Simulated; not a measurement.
# CHCl2Si2 at 2 levels of theory: results, times and hardware

CHCl2Si2 (SMILES ClC1[Si]=[Si]1Cl) has 6 atoms, and is taken here as neutral and with spin multiplicity 2. A run at the r²SCAN-D4/def2-SVP level (91 basis functions) needed 6.6 s, on 2 threads of an Arm Neoverse V2. Every run below took under ten seconds.

Neighbour distances include: Si–Cl 2.15 Å, Si–Si 2.38 Å, C–Cl 1.79 Å, Si–C 1.93 to 1.98 Å. Single points, run with an electronic-structure code. Settings: unrestricted. Hardware for each run: 2 threads of an Arm Neoverse V2.
- r²SCAN-D4 (def2-SVP, 91 functions; no search from other starts): 6.6 s; energy −1537.38890 hartree
- HF (STO-3G, 42 functions): 1.2 s; energy −1518.29908 hartree

No cost ratio is given, since the runs differ in settings.

The r²SCAN-D4/def2-SVP run was launched with `dft run input.yaml --threads 2 --pin off --max-ram 4350MiB --events-out events.jsonl --progress --plain --runs-dir runs`.

Each time is the wall time of a single run on a shared host, where other jobs can slow it. The times of the program are those of a development build of December 2026. Unless noted, its times include a search for a lower state from other starts. The results hold for the settings shown, and need not be converged.
